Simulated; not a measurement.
CH4AlClOS at 11 levels of theory: results, times and hardware

CH4AlClOS (SMILES C[O][Al]([SH])[Cl]) has 9 atoms, and is taken here as neutral and with spin multiplicity 1. A run at the CCSD(T)/def2-TZVPP level (244 basis functions) finished in 1.9 min, on 4 threads of an Arm Neoverse V1. Every run below took under five minutes.

Neighbour distances include: Al–Cl 2.09 Å, Al–S 2.16 Å, Al–O 1.67 Å, C–O 1.40 Å. Single points, computed with an electronic-structure code. Each one ran with 4 threads of an Arm Neoverse V1.

Method     Basis                       Energy (hartree)  Correlation energy (hartree)  HOMO–LUMO gap (eV)  Dipole (D)  Wall time  Notes
LDA        def2-TZVPP (244 functions)  −1211.97951       –                             5.01                –           1.2 s
revPBE-D4  def2-TZVPP (244 functions)  −1216.57453       –                             5.24                –           2.0 s
B97M-V     def2-TZVPP (244 functions)  −1216.50824       –                             5.78                –           9.0 s
r²SCAN-D4  def2-TZVPP (244 functions)  −1216.66683       –                             5.89                1.90        4.7 s      also forces
HSE06-D4   def2-TZVPP (244 functions)  −1216.25242       –                             6.50                –           3.6 s
LC-ωPBE    def2-TZVPP (244 functions)  −1216.41594       –                             12.20               –           2.6 s
PBE0-D4    def2-TZVPP (244 functions)  −1216.27964       –                             7.27                –           3.3 s
B2PLYP     def2-TZVPP (244 functions)  −1216.35249       –                             –                   –           5.5 s      17 frozen orbitals
MP2        def2-QZVPP (444 functions)  −1215.22073       −0.91632                      –                   –           18 s       17 frozen orbitals
RPA@PBE    def2-TZVPP (244 functions)  −1215.59427       −1.38633                      –                   –           4.8 s      17 frozen orbitals
CCSD(T)    def2-TZVPP (244 functions)  −1215.19795       −0.93017                      –                   –           1.9 min    17 frozen orbitals

At the same numerical settings on the same kind of machine, B2PLYP/def2-TZVPP took about 4.4 times as long as LDA/def2-TZVPP, RPA@PBE/def2-TZVPP about 3.8 times and CCSD(T)/def2-TZVPP about 93 times. No ratio to LDA/def2-TZVPP is drawn for r²SCAN-D4/def2-TZVPP or MP2/def2-QZVPP, since the runs differ in settings.

The CCSD(T)/def2-TZVPP run was launched with:
    dft run in.yaml --threads 4 --pin off --events-out ev --progress --plain --max-ram 10444MiB

Each time is the wall time of a single run on a host shared with other jobs, which makes it rough. The program was a development build of December 2026, and later builds may differ in speed. Unless noted, its times include a search for a lower state from other starts. The results hold for the settings shown, and need not be converged.
